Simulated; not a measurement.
# Na2SnCSO7 at 2 levels of theory: results, times and hardware

The system is a periodic cell of composition Na2SnCSO7. A run at the r²SCAN level (24 atoms, 4×3×3 k mesh) finished in 56 s, on 1 thread of an Intel Xeon 6975P-C (Granite Rapids). Every run below took under a minute.

Cell: 24 atoms, space group P2_1/m, edges of 5.477, 7.107 and 9.379 Å, angles of 90°, 92.7° and 90°, 15.19 Å³ per atom. Single points with forces, stress, populations and field gradients, computed with an electronic-structure code. Settings: a 4×3×3 k mesh; no spin polarisation. Hardware for each run: 1 thread of an Intel Xeon 6975P-C (Granite Rapids).

| Method | Basis | Gap (eV) | Pressure (GPa) | Largest force (eV/Å) | Wall time | Notes |
| --- | --- | --- | --- | --- | --- | --- |
| PBE | PAW, 420 eV | 3.78 | 0.4 | 0.740 | 27 s |  |
| r²SCAN | PAW, 500 eV | 4.13 | −3.3 | 1.317 | 56 s | also fields on a grid |

No ratio is drawn from the two times, since the runs differ in settings. The forces show that the atoms are well away from equilibrium.

The r²SCAN run was launched with `dft run input.yaml --threads 1 --pin off --max-ram 2560MiB --backend cpu --events-out ev --progress --plain --runs-dir out`.

Times are wall-clock times, each measured once on a shared host, where other jobs can slow it. The times of the program are those of a development build of December 2026. Gaps are read on the k mesh, which can miss the band edges. Results belong to these settings; their convergence is not shown here.
